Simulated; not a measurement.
# CsNiCl3 at 2 levels of theory: results, times and hardware

The system is a crystal of composition CsNiCl3. A run at the r²SCAN level (5 atoms, 8×6×6 k mesh) took 3.4 min, on 1 thread of an AMD EPYC 9R45 (Zen 5). Every run below took under five minutes.

Cell: 5 atoms, space group Amm2, edges of 4.362, 5.839 and 5.839 Å, angles of 87.5°, 90° and 90°, 29.71 Å³ per atom. Single points with populations, run with an electronic-structure code. Settings: an 8×6×6 k mesh; spin-polarised. Hardware for each run: 1 thread of an AMD EPYC 9R45 (Zen 5).

| Method | Basis | Gap (eV) | Pressure (GPa) | Largest force (eV/Å) | Net moment (μB) | Wall time | Notes |
| --- | --- | --- | --- | --- | --- | --- | --- |
| PBE | PAW, 420 eV | 0.17 | – | – | 2.00 | 21 s | started from an earlier run; also analysis of states |
| r²SCAN | PAW, 500 eV | 1.32 | −0.7 | 0.090 | 2.00 | 3.4 min | also forces, stress, bands on a path, DOS, Bader charges and fields on a grid |

No cost ratio is given, since the runs differ in settings.

The r²SCAN run was launched with `dft run input.yaml --threads 1 --pin off --max-ram 2560MiB --backend cpu --events-out ev --progress --plain --runs-dir out`.

Times are wall-clock times, each measured once on a host shared with other jobs, which makes it rough. The program was a development build of December 2026, and later builds may differ in speed. With spin, its times can include a search for a lower state. Gaps are read on the k mesh, which can miss the band edges. Some runs may not have reached the lowest state. The results hold for the settings shown, and need not be converged.
